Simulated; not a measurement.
# What LDA and CCSD(T) cost for C2H2S2

C2H2S2 (SMILES S=C1CS1) has 6 atoms, and is taken here as neutral and with spin multiplicity 1. A run at the CCSD(T)/def2-TZVPP level (174 basis functions) needed 31 s, on 2 threads of an Arm Neoverse V2. Every run below took under a minute.

Neighbour distances: C–S 1.59 to 1.83 Å, C–C 1.46 Å, C–H 1.09 Å. Single points, computed with an electronic-structure code.

| Method | Basis | Energy (hartree) | Correlation energy (hartree) | HOMO–LUMO gap (eV) | Wall time | Hardware | Notes |
| --- | --- | --- | --- | --- | --- | --- | --- |
| LDA | def2-TZVPP (174 functions) | −870.36431 | – | 2.40 | 1.1 s | 2 threads, Arm Neoverse V2 |  |
| BLYP-D4 | def2-TZVPP (174 functions) | −873.79162 | – | 2.44 | 1.8 s | 2 threads, Arm Neoverse V2 |  |
| B97M-V | def2-TZVPP (174 functions) | −873.60995 | – | 2.88 | 7.0 s | 2 threads, Arm Neoverse V2 |  |
| r²SCAN-D4 | def2-TZVPP (174 functions) | −873.71106 | – | – | 4.3 s | 2 threads, Intel Xeon Platinum 8259CL (Cascade Lake) |  |
| HSE06-D4 | def2-TZVPP (174 functions) | −873.42229 | – | 3.66 | 2.6 s | 2 threads, Arm Neoverse V2 |  |
| PBE0-D4 | def2-TZVPP (174 functions) | −873.44120 | – | 4.43 | 2.4 s | 2 threads, Arm Neoverse V2 |  |
| ωB97X-V | def2-TZVPP (174 functions) | −873.65561 | – | 8.82 | 6.5 s | 2 threads, Arm Neoverse V2 |  |
| PBE-QIDH | def2-TZVPP (174 functions) | −873.24671 | – | – | 4.4 s | 2 threads, Arm Neoverse V2 | 12 frozen orbitals |
| MP2 | def2-QZVPP (314 functions) | −872.69325 | −0.71462 | – | 14 s | 2 threads, Arm Neoverse V2 | 12 frozen orbitals |
| RPA@PBE | def2-TZVPP (174 functions) | −872.98339 | −1.07903 | – | 3.2 s | 2 threads, Arm Neoverse V2 | 12 frozen orbitals |
| CCSD(T) | def2-TZVPP (174 functions) | −872.68591 | −0.73274 | – | 31 s | 2 threads, Arm Neoverse V2 | 12 frozen orbitals |

At the same numerical settings on the same kind of machine, PBE-QIDH/def2-TZVPP took about 4.2 times as long as LDA/def2-TZVPP, RPA@PBE/def2-TZVPP about 3.0 times and CCSD(T)/def2-TZVPP about 30 times. No ratio to LDA/def2-TZVPP is drawn for r²SCAN-D4/def2-TZVPP or MP2/def2-QZVPP, since the runs differ in hardware or settings.

The CCSD(T)/def2-TZVPP run was launched with `dft run in.yaml --threads 2 --pin off --events-out ev --progress --plain --max-ram 4352MiB`.

Times are wall-clock times, each measured once on a host shared with other jobs, which makes it rough. The program was a development build of December 2026, and later builds may differ in speed. Unless noted, its times include a search for a lower state from other starts. The results hold for the settings shown, and need not be converged.
